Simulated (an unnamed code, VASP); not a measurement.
# PBE and r²SCAN for YbSe

The system is a crystal of composition YbSe. A relaxation at fixed volume at the r²SCAN level (2 atoms, 10×10×10 k mesh) took 53 s in the unnamed code, on 2 threads of an Arm Neoverse V2.

Starting cell: 2 atoms, space group P-6m2, edges of 4.031, 4.031 and 3.738 Å, angles of 90°, 90° and 120°, 26.30 Å³ per atom. Relaxation at fixed volume, run with the unnamed code. Settings: plane waves to 500 eV with PAW; a 10×10×10 k mesh; no spin polarisation. r²SCAN took 53 s on 2 threads of an Arm Neoverse V2. Result: no gap.

The cell is the same as at the start above. Single point with forces and stress, run with VASP 6.6.1. Settings: plane waves to 600 eV with PAW (Se, Yb); a 6×6×6 k mesh; no spin polarisation; PBE with 1 MPI rank on an Intel Xeon. Result: gap 0.02 eV, pressure 1.3 GPa.

The r²SCAN run was launched with `dft run input.yaml --threads 2 --pin off --max-ram 2662MiB --backend cpu --events-out ev --progress --plain --runs-dir out`.

Each time is the wall time of a single run on a shared host, where other jobs can slow it. The times of the unnamed code are those of a development build of December 2026. Gaps are read on the k mesh, which can miss the band edges. The results hold for the settings shown, and need not be converged.
